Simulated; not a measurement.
What HF and r²SCAN cost for GaB2SiH4Cl

GaB2SiH4Cl has 9 atoms, and is taken here as neutral and with spin multiplicity 1. A run at the r²SCAN-D4/def2-SVP level (116 basis functions) finished in 2.5 s, on 2 threads of an Intel Xeon Platinum 8259CL (Cascade Lake). Every run below took under ten seconds.

Neighbour distances include: Ga–Cl 2.34 Å, B–Cl 1.86 Å, B–Si 1.89 Å, B–B 1.51 Å. No bond of normal length joins GaB2SiH3Cl and H, which come within 1.90 Å. Single points, computed with an electronic-structure code. Each run used 2 threads of an Intel Xeon Platinum 8259CL (Cascade Lake).

Method     Basis                     Energy (hartree)  HOMO–LUMO gap (eV)  Wall time  Notes
r²SCAN-D4  def2-SVP (116 functions)  −2725.92000       0.55                2.5 s      no search from other starts
HF         STO-3G (50 functions)     −2691.89147       –                   2.0 s

No ratio is drawn from the two times, since the runs differ in settings.

The r²SCAN-D4/def2-SVP run was launched with:
    dft run input.yaml --threads 2 --pin off --max-ram 4350MiB --events-out events.jsonl --progress --plain --runs-dir runs

Each time is the wall time of a single run on a host shared with other jobs, which makes it rough. The times of the program are those of a development build of December 2026. Unless noted, its times include a search for a lower state from other starts. The results hold for the settings shown, and need not be converged.
